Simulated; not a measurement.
The cost of calculations on SnSiN2H7Cl

SnSiN2H7Cl (SMILES N[SiH2][SnH]([NH2])[Cl]) has 12 atoms, and is taken here as neutral and with spin multiplicity 1. A geometry optimisation at the BHLYP-D4/def2-SVP level (125 basis functions) needed 2.0 min, on 2 threads of an AMD EPYC 9R14 (Zen 4). Every run below took under five minutes.

Neighbour distances at the start include: Sn–Cl 2.35 Å, Sn–Si 2.50 Å, Sn–N 2.04 Å, Si–N 1.74 Å. Geometry optimisations, run with an electronic-structure code. Settings: def2-SVP (125 functions); core potential.

Method    Energy (hartree)  Dipole (D)  Wall time  Hardware
PBE       −1076.96250       3.57        1.8 min    2 threads, Intel Xeon Platinum 8259CL (Cascade Lake)
BHLYP-D4  −1077.32827       2.00        2.0 min    2 threads, AMD EPYC 9R14 (Zen 4)

No cost ratio is given, since the runs differ in hardware.

The BHLYP-D4 run was launched with:
    dft run input.yaml --threads 2 --pin off --max-ram 3072MiB --backend cpu --events-out ev --progress --plain --runs-dir out

Times are wall-clock times, each measured once on a host shared with other jobs, which makes it rough. The times of the program are those of a development build of December 2026. Unless noted, its times include a search for a lower state from other starts. The results hold for the settings shown, and need not be converged.
